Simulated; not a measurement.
Timings for CH6BF2N: PBE, CCSD(T) and more

CH6BF2N has 11 atoms, and is taken here as neutral and with spin multiplicity 1. A run at the CCSD(T)/def2-TZVPP level (239 basis functions) finished in 4.4 min, on 4 threads of an AMD EPYC. Every run below took under five minutes.

Neighbour distances: B–F 1.33 Å, B–N 1.39 Å, N–H 1.00 Å, C–H 1.09 Å. No bond of normal length joins BNH2F2 and CH4, which come within 3.00 Å. The geometry need not be a minimum. Single points, run with an electronic-structure code. Each run used 4 threads of an AMD EPYC.

Method     Basis                       Energy (hartree)  Correlation energy (hartree)  HOMO–LUMO gap (eV)  Wall time  Notes
BLYP-D4    def2-TZVPP (239 functions)  −321.26004        –                             –                   3.6 s
PBE-D4     def2-TZVPP (239 functions)  −320.96267        –                             –                   3.3 s
B97M-V     def2-TZVPP (239 functions)  −321.25354        –                             –                   11 s
r²SCAN-D4  def2-TZVPP (239 functions)  −321.16712        –                             –                   5.5 s
HF         STO-3G (31 functions)       −315.23481        –                             –                   0.67 s
B3LYP-D4   def2-TZVPP (239 functions)  −321.34549        –                             –                   3.9 s
PBE0-D4    def2-TZVPP (239 functions)  −320.98256        –                             9.26                4.3 s
ωB97M-V    def2-TZVPP (239 functions)  −321.20980        –                             –                   12 s
B2PLYP     def2-TZVPP (239 functions)  −321.11143        –                             –                   8.5 s      5 frozen orbitals
MP2        def2-QZVPP (465 functions)  −320.79891        −1.08443                      –                   38 s       5 frozen orbitals
RPA@PBE    def2-TZVPP (239 functions)  −321.22744        −1.58039                      –                   10 s       5 frozen orbitals
CCSD(T)    def2-TZVPP (239 functions)  −320.76385        −1.06433                      –                   4.4 min    5 frozen orbitals

At the same numerical settings on the same kind of machine, B2PLYP/def2-TZVPP took about 2.6 times as long as PBE-D4/def2-TZVPP, RPA@PBE/def2-TZVPP about 3.0 times and CCSD(T)/def2-TZVPP about 80 times. No ratio to PBE-D4/def2-TZVPP is drawn for MP2/def2-QZVPP, since the runs differ in settings.

The CCSD(T)/def2-TZVPP run was launched with:
    dft run in.yaml --threads 4 --pin off --events-out ev --progress --plain --max-ram 9574MiB

Each time is the wall time of a single run on a shared host, where other jobs can slow it. The program was a development build of December 2026, and later builds may differ in speed. Unless noted, its times include a search for a lower state from other starts. Results belong to these settings; their convergence is not shown here.
